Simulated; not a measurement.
# C6H13NO: results and run times by method

C6H13NO has 21 atoms, and is taken here with a charge of −1 and with spin multiplicity 2. A run at the ωB97X/aug-pcseg-2 level (667 basis functions) needed 42 s, on one NVIDIA H100 GPU and 2 threads of an AMD EPYC 7R13 (Zen 3). Every run below took under a minute.

Neighbour distances include: C–O 1.22 Å, C–N 1.36 to 1.44 Å, C–C 1.51 to 1.52 Å, N–H 1.00 Å. Single points, computed with an electronic-structure code. Settings: unrestricted.

| Method | Basis | Energy (hartree) | Wall time | Hardware | Notes |
| --- | --- | --- | --- | --- | --- |
| PBE | cc-pVDZ (177 functions) | −365.90945 | 17 s | 2 threads, AMD EPYC 7R13 (Zen 3) |  |
| SVWN5 | 6-31++G** (222 functions) | −363.28602 | 26 s | 2 threads, AMD EPYC 7R13 (Zen 3) |  |
| ωB97X | aug-pcseg-2 (667 functions) | −366.67206 | 42 s | 1 × NVIDIA H100 + 2 threads, AMD EPYC 7R13 (Zen 3) | scalar-relativistic; also forces |

No ratio to PBE/cc-pVDZ is drawn for ωB97X/aug-pcseg-2, since the runs differ in hardware and settings.

The ωB97X/aug-pcseg-2 run was launched with `dft run in.yaml --threads 2 --pin off --events-out ev --progress --plain --max-ram 22528MiB --backend cuda --devices 0, --max-vram 18GiB`.

Each time is the wall time of a single run on a shared host, where other jobs can slow it. Other jobs may have used the GPU too. The times of the program are those of a development build of December 2026. Unless noted, its times include a search for a lower state from other starts. The results hold for the settings shown, and need not be converged.
